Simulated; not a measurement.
# What LDA and CCSD(T) cost for CH7BGaNSe

CH7BGaNSe (SMILES C[Se][B](N)[GaH2]) has 12 atoms, and is taken here as neutral and with spin multiplicity 1. A run at the CCSD(T)/def2-TZVPP level (287 basis functions) took 4.5 s, on one NVIDIA H100 GPU and 2 threads of an AMD EPYC 7R13 (Zen 3). Every run below took under ten seconds.

Neighbour distances include: C–Se 1.95 Å, B–Se 1.95 Å, Ga–B 2.10 Å, B–N 1.40 Å. Single points, computed with an electronic-structure code. Each run used one NVIDIA H100 GPU and 2 threads of an AMD EPYC 7R13 (Zen 3).

| Method | Basis | Energy (hartree) | Correlation energy (hartree) | HOMO–LUMO gap (eV) | Dipole (D) | Wall time | Notes |
| --- | --- | --- | --- | --- | --- | --- | --- |
| LDA | def2-TZVPP (287 functions) | −4440.83323 | – | 2.48 | – | 1.6 s |  |
| BLYP-D4 | def2-TZVPP (287 functions) | −4448.48343 | – | 2.52 | – | 1.7 s |  |
| B97M-V | def2-TZVPP (287 functions) | −4447.61684 | – | 2.91 | – | 2.4 s |  |
| r²SCAN-D4 | def2-TZVPP (287 functions) | −4448.32436 | – | 2.99 | 1.03 | 2.1 s | also forces |
| HSE06-D4 | def2-TZVPP (287 functions) | −4447.73330 | – | 3.66 | – | 2.1 s |  |
| PBE0-D4 | def2-TZVPP (287 functions) | −4447.73893 | – | 4.42 | – | 2.2 s |  |
| r²SCANh-D4 | def2-TZVPP (287 functions) | −4448.30572 | – | 3.66 | – | 2.1 s |  |
| B2PLYP | def2-TZVPP (287 functions) | −4447.56170 | – | – | – | 1.9 s | 21 frozen orbitals |
| MP2 | def2-QZVPP (559 functions) | −4445.93195 | −1.58236 | – | – | 4.1 s | 21 frozen orbitals |
| RPA@PBE | def2-TZVPP (287 functions) | −4445.78302 | −1.60466 | – | – | 2.9 s | 21 frozen orbitals |
| CCSD(T) | def2-TZVPP (287 functions) | −4445.33115 | −1.07480 | – | – | 4.5 s | 21 frozen orbitals |

No ratio to LDA/def2-TZVPP is drawn for the higher levels, because of different settings or a GPU on a shared host.

The CCSD(T)/def2-TZVPP run was launched with `dft run in.yaml --threads 2 --pin off --events-out ev --progress --plain --max-ram 22528MiB --backend cuda --devices 0, --max-vram 18GiB`.

Times are wall-clock times, each measured once on a shared host, where other jobs can slow it. Other jobs may have used the GPU too. The program was a development build of December 2026, and later builds may differ in speed. Unless noted, its times include a search for a lower state from other starts. Results belong to these settings; their convergence is not shown here.
